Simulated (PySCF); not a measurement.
# What PBE and PBE0 cost for C5H6O

C5H6O (SMILES C=CC(=O)C=C) has 12 atoms, and is taken here as neutral and with spin multiplicity 1. An NMR calculation at the PBE0/pcSseg-2 level (300 basis functions) needed 30 s in PySCF, on 1 thread of an Arm Neoverse V2. Every run below took under five minutes.

Neighbour distances: C–O 1.22 Å, C–C 1.34 to 1.49 Å, C–H 1.09 Å. NMR calculations, run with PySCF 2.14.0 (with in-house routines). Settings: pcSseg-2 (300 functions); density fitting.

| Method | Mean C shielding (ppm) | Mean H shielding (ppm) | HOMO–LUMO gap (eV) | Wall time | Hardware |
| --- | --- | --- | --- | --- | --- |
| BLYP | 22.6 | 24.87 | 2.62 | 83 s | 1 thread, Intel Xeon Platinum 8488C (Sapphire Rapids) |
| PBE | 26.5 | 24.59 | 2.57 | 66 s | 1 thread, Intel Xeon Platinum 8488C (Sapphire Rapids) |
| PBE0 | 29.5 | 24.58 | 5.11 | 30 s | 1 thread, Arm Neoverse V2 |

No ratio to PBE is drawn for PBE0, since the runs differ in hardware.

Times are wall-clock times, each measured once on a host shared with other jobs, which makes it rough. The results hold for the settings shown, and need not be converged.
